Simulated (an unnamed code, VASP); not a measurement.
# What PBE and r²SCAN cost for HfO2

The system is a crystal of composition HfO2. A run at the r²SCAN level (6 atoms, 9×9×9 k mesh) took 4.9 min in VASP, with 1 MPI rank on an Intel Xeon.

Starting cell: 6 atoms, space group Fd-3m, edges of 4.764 Å, angles of 60°, 12.74 Å³ per atom. Relaxation of cell and atoms, computed with the unnamed code. Settings: plane waves to 420 eV with PAW; a 3×3×3 k mesh; no spin polarisation. PBE result: relaxed volume 10.97 Å³/atom, no gap.

Another cell: 6 atoms, space group Fd-3m, edges of 4.638 Å, angles of 60°, 11.76 Å³ per atom. Single point, computed with VASP 6.6.1. Settings: plane waves to 660 eV with PAW (Hf_pv, O); a 9×9×9 k mesh; no spin polarisation. r²SCAN took 4.9 min with 1 MPI rank on an Intel Xeon. Result: no gap, pressure −15.8 GPa.

The time of r²SCAN includes a first step with PBE, which took 68 s.

Each step of the r²SCAN run was launched with `mpirun -np 1 vasp_std > vasp.out`.

Each time is the wall time of a single run on a host shared with other jobs, which makes it rough. The 3×3×3 mesh is coarse, and a denser one would cost more. The results hold for the settings shown, and need not be converged.
